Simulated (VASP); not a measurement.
# How long does HSE06 take for FrBr?

The system is a crystal of composition FrBr. A run at the HSE06 level (2 atoms, 4×4×4 k mesh) took 3.8 min in VASP, with 1 MPI rank on an AMD EPYC (Zen 5).

Cell: 2 atoms, space group Pm-3m, edges of 4.470 Å, angles of 90°, 44.67 Å³ per atom. Single points, computed with VASP 6.6.1. Settings: no spin polarisation. Each run used 1 MPI rank on an AMD EPYC (Zen 5).

| Method | Basis | k mesh | Gap (eV) | Pressure (GPa) | Wall time | Notes |
| --- | --- | --- | --- | --- | --- | --- |
| PBE | PAW (Br, Fr_sv), 500 eV | 8×8×8 | 3.72 | 0.0 | 37 s | also fields on a grid |
| r²SCAN | PAW (Br, Fr_sv), 550 eV | 8×8×8 | 4.44 | −0.6 | 88 s |  |
| HSE06 | PAW (Br, Fr_sv), 400 eV | 4×4×4 | 4.85 | −0.4 | 3.8 min | also fields on a grid |

No ratio to PBE is drawn for r²SCAN or HSE06, since the runs differ in settings. The times of r²SCAN and HSE06 include a first step with PBE, which took 21 s and 7.6 s.

Each step of the HSE06 run was launched with `mpirun -np 1 vasp_std > vasp.out`.

Times are wall-clock times, each measured once on a shared host, where other jobs can slow it. Gaps are read on the k mesh, which can miss the band edges. Results belong to these settings; their convergence is not shown here.
